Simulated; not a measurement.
# CH8BNSi at 11 levels of theory: results, times and hardware

CH8BNSi (SMILES CBN[SiH3]) has 12 atoms, and is taken here as neutral and with spin multiplicity 1. A run at the CCSD(T)/def2-TZVPP level (247 basis functions) needed 7.4 min, on 2 threads of an Arm Neoverse V2. Every run below took under ten minutes.

Neighbour distances include: Si–N 1.74 Å, B–N 1.41 Å, B–C 1.57 Å, Si–H 1.49 Å. Single points, run with an electronic-structure code. Hardware for each run: 2 threads of an Arm Neoverse V2.

| Method | Basis | Energy (hartree) | Correlation energy (hartree) | HOMO–LUMO gap (eV) | Dipole (D) | Wall time | Notes |
| --- | --- | --- | --- | --- | --- | --- | --- |
| BLYP-D4 | def2-TZVPP (247 functions) | −412.07882 | – | 6.16 | – | 2.8 s |  |
| revPBE-D4 | def2-TZVPP (247 functions) | −412.05134 | – | 6.20 | – | 2.5 s |  |
| B97M-V | def2-TZVPP (247 functions) | −412.06113 | – | 6.80 | – | 12 s |  |
| r²SCAN-D4 | def2-TZVPP (247 functions) | −412.02855 | – | 6.78 | 0.69 | 6.5 s | also forces |
| CAM-B3LYP-D4 | def2-TZVPP (247 functions) | −412.07938 | – | 10.86 | – | 4.0 s |  |
| HSE06-D4 | def2-TZVPP (247 functions) | −411.84359 | – | 7.61 | – | 3.8 s |  |
| PBE0-D4 | def2-TZVPP (247 functions) | −411.85864 | – | 8.40 | – | 3.5 s |  |
| B2PLYP | def2-TZVPP (247 functions) | −411.89805 | – | – | – | 6.5 s | 8 frozen orbitals |
| MP2 | def2-QZVPP (481 functions) | −411.39817 | −0.66265 | – | – | 26 s | 8 frozen orbitals |
| RPA@PBE | def2-TZVPP (247 functions) | −411.77007 | −1.09634 | – | – | 6.5 s | 8 frozen orbitals |
| CCSD(T) | def2-TZVPP (247 functions) | −411.41677 | −0.69657 | – | – | 7.4 min | 8 frozen orbitals |

At the same numerical settings on the same kind of machine, B2PLYP/def2-TZVPP took about 2.4 times as long as BLYP-D4/def2-TZVPP, RPA@PBE/def2-TZVPP about 2.4 times and CCSD(T)/def2-TZVPP about 160 times. No ratio to BLYP-D4/def2-TZVPP is drawn for r²SCAN-D4/def2-TZVPP or MP2/def2-QZVPP, since the runs differ in settings.

The CCSD(T)/def2-TZVPP run was launched with `dft run in.yaml --threads 2 --pin off --events-out ev --progress --plain --max-ram 4352MiB`.

Each time is the wall time of a single run on a shared host, where other jobs can slow it. The program was a development build of December 2026, and later builds may differ in speed. Unless noted, its times include a search for a lower state from other starts. Results belong to these settings; their convergence is not shown here.
